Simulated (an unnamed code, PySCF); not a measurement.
# C4H8F2 at 13 levels of theory: results, times and hardware

C4H8F2 (SMILES CC(C)C(F)F) has 14 atoms, and is taken here as neutral and with spin multiplicity 1. A run at the CCSD(T)/def2-TZVPP level (298 basis functions) needed 3.5 min in the unnamed code, on 4 threads of an Intel Xeon 6975P-C (Granite Rapids).

Neighbour distances: C–F 1.36 Å, C–C 1.51 to 1.52 Å, C–H 1.09 to 1.10 Å. Single points, computed with the unnamed code. Each one ran with 4 threads of an Intel Xeon 6975P-C (Granite Rapids).

| Method | Basis | Energy (hartree) | Correlation energy (hartree) | HOMO–LUMO gap (eV) | Dipole (D) | Wall time | Notes |
| --- | --- | --- | --- | --- | --- | --- | --- |
| BLYP-D4 | def2-TZVPP (298 functions) | −356.99848 | – | 7.82 | – | 1.4 s |  |
| revPBE-D4 | def2-TZVPP (298 functions) | −356.99745 | – | 7.89 | – | 1.4 s |  |
| B97M-V | def2-TZVPP (298 functions) | −357.02034 | – | 8.55 | – | 5.0 s |  |
| r²SCAN-D4 | def2-TZVPP (298 functions) | −356.91030 | – | 8.99 | 2.11 | 2.9 s | also forces |
| HSE06-D4 | def2-TZVPP (298 functions) | −356.69341 | – | 9.53 | – | 2.2 s |  |
| PBE0-D4 | def2-TZVPP (298 functions) | −356.71187 | – | 10.31 | – | 2.0 s |  |
| ωB97X-V | def2-TZVPP (298 functions) | −356.98025 | – | 14.64 | – | 4.6 s |  |
| B2PLYP | def2-TZVPP (298 functions) | −356.83077 | – | – | – | 4.3 s | 6 frozen orbitals |
| MP2 | def2-QZVPP (582 functions) | −356.46609 | −1.28401 | – | – | 21 s | 6 frozen orbitals |
| RPA@PBE | def2-TZVPP (298 functions) | −357.00328 | −1.90278 | – | – | 4.3 s | 6 frozen orbitals |
| CCSD(T) | def2-TZVPP (298 functions) | −356.44365 | −1.27736 | – | – | 3.5 min | 6 frozen orbitals |

On like hardware and at like settings, B2PLYP/def2-TZVPP took about 3.2 times as long as BLYP-D4/def2-TZVPP, RPA@PBE/def2-TZVPP about 3.2 times and CCSD(T)/def2-TZVPP about 150 times. No ratio to BLYP-D4/def2-TZVPP is drawn for r²SCAN-D4/def2-TZVPP or MP2/def2-QZVPP, since the runs differ in settings.

Another geometry was used too. Neighbour distances: C–F 1.35 to 1.36 Å, C–C 1.51 to 1.52 Å, C–H 1.10 to 1.11 Å. NMR calculations, run with PySCF 2.14.0 (with in-house routines). Settings: pcSseg-1 (142 functions); density fitting. Hardware for each run: 1 thread of an Arm Neoverse V1.

| Method | Mean C shielding (ppm) | Mean H shielding (ppm) | HOMO–LUMO gap (eV) |
| --- | --- | --- | --- |
| PBE | 131.2 | 29.52 | 8.00 |
| BHandHLYP | 138.1 | 29.78 | 12.74 |

The CCSD(T)/def2-TZVPP run was launched with `dft run in.yaml --threads 4 --pin off --events-out ev --progress --plain --max-ram 11315MiB`.

Times are wall-clock times, each measured once on a host shared with other jobs, which makes it rough. The unnamed code was a development build of December 2026, and later builds may differ in speed. Unless noted, its times include a search for a lower state from other starts. Results belong to these settings; their convergence is not shown here.
